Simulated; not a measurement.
# Timings for AlSn7O15: PBE and B3LYP

The system is a supercell of composition AlSn7O15 with a charge of −1 per cell. A run at the B3LYP level (23 atoms, 1×1×1 shifted k mesh) needed 15 s, on 8 threads of an Arm Neoverse V2, building on an earlier run. Every run below took under a minute.

Cell: 23 atoms, edges of 6.827, 6.827 and 6.476 Å, angles of 90°, 13.12 Å³ per atom. Single points with forces, run with an electronic-structure code. Settings: plane waves to 420 eV with PAW (an earlier set); a 1×1×1 shifted k mesh; no spin polarisation. Each one ran with 8 threads of an Arm Neoverse V2.
- PBE: 2.1 s; gap 1.74 eV, largest force 2.232 eV/Å
- B3LYP (started from an earlier run): 15 s; gap 3.05 eV, largest force 2.607 eV/Å

No ratio is drawn from the two times, since the runs differ in settings. The gap is 1.31 eV wider with B3LYP than with PBE. At one k point in this cell, the results of B3LYP may be off. The forces show that the atoms are well away from equilibrium.

The B3LYP run was launched with `dft run input.yaml --threads 8 --pin off --max-ram 18841MiB --backend cpu --events-out ev --progress --plain --runs-dir out`.

Each time is the wall time of a single run on a host shared with other jobs, which makes it rough. The program was a development build of December 2026, and later builds may differ in speed. Gaps lie between the cell's highest filled and lowest empty level on the k mesh. The 1×1×1 mesh is coarse, and a denser one would cost more. Results belong to these settings; their convergence is not shown here.
